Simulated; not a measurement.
# C6H4BrNO: results and run times by method

C6H4BrNO (SMILES O=Cc1cccc(Br)n1) has 13 atoms, and is taken here as neutral and with spin multiplicity 1. A run at the CCSD(T)/def2-SVP level (164 basis functions) finished in 3.8 min, on 2 threads of an Intel Xeon at 2.5 GHz (Skylake/Cascade Lake). Every run below took under five minutes.

Neighbour distances at the start include: C–Br 1.91 Å, C–O 1.22 Å, C–N 1.32 to 1.35 Å, C–C 1.40 to 1.50 Å. Geometry optimisations, computed with an electronic-structure code.

| Method | Basis | Energy (hartree) | Dipole (D) | Wall time | Hardware |
| --- | --- | --- | --- | --- | --- |
| PBE-D4 | def2-SVP (164 functions) | −2933.79881 | 3.01 | 11 s | 4 threads, Arm Neoverse V2 |
| HF | def2-SVP (164 functions) | −2930.66685 | 3.14 | 21 s | 4 threads, Arm Neoverse V2 |
| PBE0-D4 | def2-TZVP (320 functions) | −2934.60007 | 3.14 | 55 s | 4 threads, Intel Xeon Platinum 8488C (Sapphire Rapids) |

No ratio to PBE-D4/def2-SVP is drawn for PBE0-D4/def2-TZVP, since the runs differ in hardware and settings.

Neighbour distances include: C–Br 1.91 Å, C–O 1.22 Å, C–N 1.32 to 1.35 Å, C–C 1.40 to 1.50 Å. Single points, computed with an electronic-structure code. Each run used 2 threads of an Intel Xeon at 2.5 GHz (Skylake/Cascade Lake).

| Method | Basis | Energy (hartree) | Correlation energy (hartree) | Wall time | Notes |
| --- | --- | --- | --- | --- | --- |
| MP2 | def2-TZVPP (352 functions) | −2933.01318 | −1.63197 | 72 s | 17 frozen orbitals |
| CCSD(T) | def2-SVP (164 functions) | −2932.08605 | −1.42576 | 3.8 min | 17 frozen orbitals |

No cost ratio is given, since the runs differ in settings.

The CCSD(T)/def2-SVP run was launched with `dft run input.yaml --threads 2 --pin off --max-ram 5220MiB --events-out events.jsonl --progress --plain --runs-dir runs`.

Times are wall-clock times, each measured once on a shared host, where other jobs can slow it. The times of the program are those of a development build of December 2026. Unless noted, its times include a search for a lower state from other starts. Results belong to these settings; their convergence is not shown here.
